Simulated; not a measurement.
# The cost of calculations on C5H7N2O2

C5H7N2O2 (SMILES C[n+]1cc[nH]c1C(=O)O) has 16 atoms, and is taken here with a charge of +1 and with spin multiplicity 1. A run at the CCSD(T)/def2-SVP level (161 basis functions) took 52 s, on 4 threads of an Arm Neoverse V2. Every run below took under a minute.

Neighbour distances include: C–O 1.20 to 1.33 Å, C–N 1.34 to 1.47 Å, C–C 1.38 to 1.49 Å, O–H 0.98 Å. Single points, run with an electronic-structure code. Each run used 4 threads of an Arm Neoverse V2.
- MP2 (def2-TZVPP, 377 functions; 9 frozen orbitals): 9.9 s; energy −453.67649 hartree, correlation energy −1.65768 hartree
- CCSD(T) (def2-SVP, 161 functions; 9 frozen orbitals): 52 s; energy −452.94176 hartree, correlation energy −1.43947 hartree

No cost ratio is given, since the runs differ in settings.

Another geometry was used too. Neighbour distances include: C–O 1.20 to 1.32 Å, C–N 1.34 to 1.44 Å, C–C 1.37 to 1.49 Å, O–H 0.97 Å. Single point, computed with an electronic-structure code. Settings: def2-SVP (161 functions); no search from other starts. r²SCAN-D4 took 1.7 s on 4 threads of an Arm Neoverse V2. Result: energy −453.91089 hartree.

The CCSD(T)/def2-SVP run was launched with `dft run input.yaml --threads 4 --pin off --max-ram 7830MiB --events-out events.jsonl --progress --plain --runs-dir runs`.

Each time is the wall time of a single run on a shared host, where other jobs can slow it. The times of the program are those of a development build of December 2026. Unless noted, its times include a search for a lower state from other starts. The results hold for the settings shown, and need not be converged.
